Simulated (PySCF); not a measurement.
C6H7F4NSi at 2 levels of theory: results, times and hardware

C6H7F4NSi (SMILES FCc1cn([SiH3])cc1C(F)(F)F) has 19 atoms, and is taken here as neutral and with spin multiplicity 1. An NMR calculation at the PBE0/pcSseg-1 level (246 basis functions) took 66 s in PySCF, on 2 threads of an Intel Xeon Platinum 8259CL (Cascade Lake). Every run below took under five minutes.

Neighbour distances include: Si–N 1.78 Å, C–F 1.34 to 1.37 Å, C–N 1.37 to 1.38 Å, C–C 1.37 to 1.49 Å. NMR calculations, computed with PySCF 2.14.0 (with in-house routines). Settings: density fitting. Each one ran with 2 threads of an Intel Xeon Platinum 8259CL (Cascade Lake).

Method  Basis                     Mean C shielding (ppm)  Mean H shielding (ppm)  HOMO–LUMO gap (eV)  Wall time  Notes
PBE     pcSseg-2 (537 functions)  55.6                    25.31                   4.68                3.7 min
PBE0    pcSseg-1 (246 functions)  64.8                    25.50                   6.74                66 s       also field gradients and fields on a grid

No ratio is drawn from the two times, since the runs differ in settings.

Each time is the wall time of a single run on a host shared with other jobs, which makes it rough. The results hold for the settings shown, and need not be converged.
